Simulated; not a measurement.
Timings for CH3F3SeSn: LDA, CCSD(T) and more

CH3F3SeSn (SMILES C[Se][Sn]([F])([F])[F]) has 9 atoms, and is taken here as neutral and with spin multiplicity 1. A run at the CCSD(T)/def2-SVP level (129 basis functions) needed 30 s, on 4 threads of an Arm Neoverse V2. Every run below took under a minute.

Neighbour distances: Sn–Se 2.47 Å, Sn–F 1.89 to 1.90 Å, C–Se 1.97 Å, C–H 1.09 Å. Single points, computed with an electronic-structure code. Settings: core potential. Each run used 4 threads of an Arm Neoverse V2.

Method     Basis                       Energy (hartree)  Correlation energy (hartree)  HOMO–LUMO gap (eV)  Dipole (D)  Wall time  Notes
LDA        def2-TZVPP (264 functions)  −2949.54705       –                             2.86                –           1.8 s
revPBE-D4  def2-TZVPP (264 functions)  −2955.33101       –                             3.14                –           2.9 s
B97M-V     def2-TZVPP (264 functions)  −2955.03676       –                             3.67                –           13 s
r²SCAN-D4  def2-TZVPP (264 functions)  −2955.50881       –                             3.53                4.54        7.0 s      also forces
BHLYP-D4   def2-TZVPP (264 functions)  −2955.36951       –                             7.18                –           6.0 s
HSE06-D4   def2-TZVPP (264 functions)  −2954.95953       –                             4.41                –           6.0 s
PBE0-D4    def2-TZVPP (264 functions)  −2954.97260       –                             5.18                –           5.5 s
PBE-QIDH   def2-TZVPP (264 functions)  −2954.41395       –                             –                   –           10 s       17 frozen orbitals
MP2        def2-TZVPP (264 functions)  −2952.91734       −1.51256                      –                   –           6.5 s      17 frozen orbitals
RPA@PBE    def2-TZVPP (264 functions)  −2953.54925       −2.24566                      –                   –           9.5 s      17 frozen orbitals
CCSD(T)    def2-SVP (129 functions)    −2951.74194       −1.08964                      –                   –           30 s       17 frozen orbitals

With matching settings and hardware, PBE-QIDH/def2-TZVPP took about 5.6 times as long as LDA/def2-TZVPP, MP2/def2-TZVPP about 3.6 times and RPA@PBE/def2-TZVPP about 5.3 times. No ratio to LDA/def2-TZVPP is drawn for r²SCAN-D4/def2-TZVPP or CCSD(T)/def2-SVP, since the runs differ in settings.

The CCSD(T)/def2-SVP run was launched with:
    dft run in.yaml --threads 4 --pin off --events-out ev --progress --plain --max-ram 11315MiB

Each time is the wall time of a single run on a shared host, where other jobs can slow it. The times of the program are those of a development build of December 2026. Unless noted, its times include a search for a lower state from other starts. The results hold for the settings shown, and need not be converged.
